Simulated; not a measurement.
# C3H4N2O: results and run times by method

C3H4N2O has 10 atoms, and is taken here with a charge of +1 and with spin multiplicity 2. A run at the ωB97M-V/aug-pcseg-2 level (368 basis functions) took 36 s, on 4 threads of an AMD EPYC 9R45 (Zen 5). Every run below took under a minute.

Neighbour distances include: C–O 1.36 Å, C–N 1.21 to 1.27 Å, C–C 1.32 to 1.45 Å, O–H 0.96 Å. Single point with forces, computed with an electronic-structure code. Settings: STO-3G (34 functions); unrestricted. BHLYP-D3(BJ)-ATM took 0.50 s on 4 threads of an AMD EPYC 9R45 (Zen 5). Result: energy −297.00096 hartree.

Another geometry was used too. Neighbour distances include: C–O 1.20 Å, C–N 1.08 to 1.15 Å, C–C 1.14 to 1.42 Å, O–H 0.75 Å. The geometry need not be a minimum. Single point with forces, computed with an electronic-structure code. Settings: aug-pcseg-2 (368 functions); unrestricted. ωB97M-V took 36 s on 4 threads of an AMD EPYC 9R45 (Zen 5). Result: energy −300.77023 hartree.

The ωB97M-V/aug-pcseg-2 run was launched with `dft run in.yaml --threads 4 --pin off --events-out ev --progress --plain --max-ram 10444MiB`.

Times are wall-clock times, each measured once on a shared host, where other jobs can slow it. The program was a development build of December 2026, and later builds may differ in speed. Unless noted, its times include a search for a lower state from other starts. Results belong to these settings; their convergence is not shown here.
